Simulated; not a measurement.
# The cost of calculations on BaF2

The system is a crystal of composition BaF2. A run at the HSE06 level (6 atoms, 2×2×4 k mesh) needed 14 s, on 4 threads of an Arm Neoverse V2. Every run below took under a minute.

Cell: 6 atoms, space group P4_2/mnm, edges of 5.834, 5.834 and 4.201 Å, angles of 90°, 23.84 Å³ per atom. Single points with forces and stress, run with an electronic-structure code. Settings: plane waves to 420 eV with PAW; no spin polarisation. Each one ran with 4 threads of an Arm Neoverse V2.
- PBE (4×4×4 mesh): 1.3 s; gap 6.09 eV, pressure 0.9 GPa, largest force 0.034 eV/Å
- HSE06 (2×2×4 mesh; also fields on a grid): 14 s; gap 7.92 eV, pressure 0.1 GPa, largest force 0.021 eV/Å

No ratio is drawn from the two times, since the runs differ in settings.

Starting cell: 6 atoms, space group P4_2/mnm, edges of 5.810, 5.810 and 4.135 Å, angles of 90°, 23.26 Å³ per atom. Relaxation of cell and atoms, computed with an electronic-structure code. Settings: plane waves to 500 eV with PAW; a 4×4×6 k mesh; no spin polarisation. r²SCAN+rVV10 took 43 s on 2 threads of an Arm Neoverse V2. Result: relaxed volume 23.45 Å³/atom, gap 6.50 eV.

The HSE06 run was launched with `dft run input.yaml --threads 4 --pin off --max-ram 4608MiB --backend cpu --events-out ev --progress --plain --runs-dir out`.

Times are wall-clock times, each measured once on a shared host, where other jobs can slow it. The program was a development build of December 2026, and later builds may differ in speed. Gaps are read on the k mesh, which can miss the band edges. Results belong to these settings; their convergence is not shown here.
